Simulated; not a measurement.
Timings for RuO2: LDA, r²SCAN and more

The system is a periodic cell of composition RuO2. A run at the r²SCAN level (36 atoms, 3×3×2 k mesh) took 39 s, on one NVIDIA H100 GPU and 2 threads of an AMD EPYC 7R13 (Zen 3).

Cell: 36 atoms, space group P4_2/mnm, edges of 6.397, 6.397 and 9.355 Å, angles of 90°, 10.63 Å³ per atom. Single points with forces and stress, run with an electronic-structure code. Settings: a 3×3×2 k mesh; no spin polarisation. Each run used one NVIDIA H100 GPU and 2 threads of an AMD EPYC 7R13 (Zen 3).

Method  Basis        Gap (eV)  Pressure (GPa)  Largest force (eV/Å)  Wall time
LDA     PAW, 420 eV  none      −15.4           0.141                 30 s
PBEsol  PAW, 420 eV  none      −8.8            0.092                 23 s
r²SCAN  PAW, 500 eV  none      −5.8            0.082                 39 s

No ratio to LDA is drawn for r²SCAN, since the runs differ in settings. A busy host probably lengthened the runs of LDA, PBEsol and r²SCAN.

Each time is the wall time of a single run on a shared host, where other jobs can slow it. Other jobs may have used the GPU too. The program was a development build of December 2026, and later builds may differ in speed. Results belong to these settings; their convergence is not shown here.
